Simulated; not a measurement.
# HfB31As32: results and run times by method

The system is a supercell of composition HfB31As32 with a charge of +1 per cell. A run at the HSE06 level (64 atoms, 1×1×1 shifted k mesh) finished in 18 s, on one NVIDIA GB200 GPU and 8 threads of an Arm Neoverse V2.

Cell: 64 atoms, edges of 9.536 Å, angles of 90°, 13.55 Å³ per atom. Single point with forces, populations and analysis of states, run with an electronic-structure code. Settings: plane waves to 420 eV with PAW; a 1×1×1 shifted k mesh; no spin polarisation; symmetry off. HSE06 took 18 s on one NVIDIA GB200 GPU and 8 threads of an Arm Neoverse V2. Result: largest force 0.233 eV/Å.

At one k point in this cell, the results of HSE06 may be off.

Starting cell: 64 atoms, edges of 9.536 Å, angles of 90°, 13.55 Å³ per atom. Its atoms' positions may differ from those above. Relaxation of the atoms, computed with an electronic-structure code. Further output: populations. Settings: plane waves to 420 eV with PAW; a 1×1×1 shifted k mesh; no spin polarisation; symmetry off. PBEsol took 8.1 s on one NVIDIA GB200 GPU and 8 threads of an Arm Neoverse V2. Result: gap 1.66 eV.

The HSE06 run was launched with `dft run in.yaml --threads 8 --pin off --max-ram 118750MiB --runs-dir r --events-out ev --progress --plain --backend cuda --devices 0, --max-vram 170GiB`.

Times are wall-clock times, each measured once on a shared host, where other jobs can slow it. Other jobs may have used the GPU too. The times of the program are those of a development build of December 2026. Gaps lie between the cell's highest filled and lowest empty level on the k mesh. The results hold for the settings shown, and need not be converged.
